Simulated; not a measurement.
# The cost of calculations on C15H24N3O3V

C15H24N3O3V has 46 atoms, and is taken here with a charge of +1 and with spin multiplicity 2. A run at the B2PLYP/def2-TZVP level (840 basis functions) needed 26 s, on one NVIDIA H100 GPU and 2 threads of an AMD EPYC 7R13 (Zen 3), building on an earlier run. Every run below took under a minute.

Neighbour distances include: V–O 1.97 to 2.00 Å, V–N 2.00 to 2.04 Å, C–O 1.28 to 1.29 Å, C–N 1.32 to 1.34 Å. Single points, run with an electronic-structure code. Settings: def2-TZVP (840 functions); unrestricted; no search from other starts; density fitting. Hardware for each run: one NVIDIA H100 GPU and 2 threads of an AMD EPYC 7R13 (Zen 3).
- PBE-D4 (started from an earlier run): 8.0 s; energy −1918.99978 hartree
- B97M-V (started from an earlier run): 18 s; energy −1920.06777 hartree
- r²SCAN-D4 (started from an earlier run): 16 s; energy −1919.81921 hartree
- HF (started from an earlier run): 9.0 s; energy −1913.11728 hartree
- PBE0-D4: 17 s; energy −1919.03052 hartree
- B2PLYP (26 frozen orbitals; started from an earlier run): 26 s; energy −1919.33114 hartree

No ratio to PBE-D4 is drawn for the higher levels, because of different settings or a start from an earlier run.

The B2PLYP run was launched with `dft run in.yaml --threads 2 --pin off --events-out ev --progress --plain --max-ram 20480MiB --backend cuda --devices 0, --max-vram 18GiB`.

Each time is the wall time of a single run on a shared host, where other jobs can slow it. Other jobs may have used the GPU too. The program was a development build of December 2026, and later builds may differ in speed. The results hold for the settings shown, and need not be converged.
